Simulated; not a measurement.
Timings for CH6InNO: BLYP, CCSD(T) and more

CH6InNO (SMILES N[CH](O)[InH2]) has 10 atoms, and is taken here as neutral and with spin multiplicity 1. A run at the CCSD(T)/def2-TZVPP level (227 basis functions) took 2.1 min, on 4 threads of an AMD EPYC 7R13 (Zen 3). Every run below took under five minutes.

Neighbour distances include: In–C 2.18 Å, C–O 1.43 Å, C–N 1.43 Å, In–H 1.73 Å. Single points, run with an electronic-structure code. Settings: core potential. Each run used 4 threads of an AMD EPYC 7R13 (Zen 3).

Method        Basis                       Energy (hartree)  Correlation energy (hartree)  HOMO–LUMO gap (eV)  Dipole (D)  Wall time  Notes
BLYP-D4       def2-TZVPP (227 functions)  −361.76447        –                             3.36                –           2.6 s
revPBE-D4     def2-TZVPP (227 functions)  −361.86782        –                             3.49                –           2.3 s
B97M-V        def2-TZVPP (227 functions)  −361.81979        –                             3.75                –           8.0 s
r²SCAN-D4     def2-TZVPP (227 functions)  −361.82786        –                             3.94                2.21        4.9 s      also forces
CAM-B3LYP-D4  def2-TZVPP (227 functions)  −361.76366        –                             7.51                –           3.4 s
HSE06-D4      def2-TZVPP (227 functions)  −361.65092        –                             4.63                –           3.5 s
PBE0-D4       def2-TZVPP (227 functions)  −361.66150        –                             5.38                –           2.8 s
PBE-QIDH      def2-TZVPP (227 functions)  −361.42649        –                             –                   –           6.0 s      7 frozen orbitals
MP2           def2-QZVPP (433 functions)  −361.06948        −1.16057                      –                   –           20 s       7 frozen orbitals
RPA@PBE       def2-TZVPP (227 functions)  −361.27675        −1.43459                      –                   –           6.0 s      7 frozen orbitals
CCSD(T)       def2-TZVPP (227 functions)  −360.88054        −0.98123                      –                   –           2.1 min    7 frozen orbitals

On like hardware and at like settings, PBE-QIDH/def2-TZVPP took about 2.3 times as long as BLYP-D4/def2-TZVPP, RPA@PBE/def2-TZVPP about 2.3 times and CCSD(T)/def2-TZVPP about 48 times. No ratio to BLYP-D4/def2-TZVPP is drawn for r²SCAN-D4/def2-TZVPP or MP2/def2-QZVPP, since the runs differ in settings.

The CCSD(T)/def2-TZVPP run was launched with:
    dft run in.yaml --threads 4 --pin off --events-out ev --progress --plain --max-ram 10444MiB

Each time is the wall time of a single run on a host shared with other jobs, which makes it rough. The times of the program are those of a development build of December 2026. Unless noted, its times include a search for a lower state from other starts. Results belong to these settings; their convergence is not shown here.
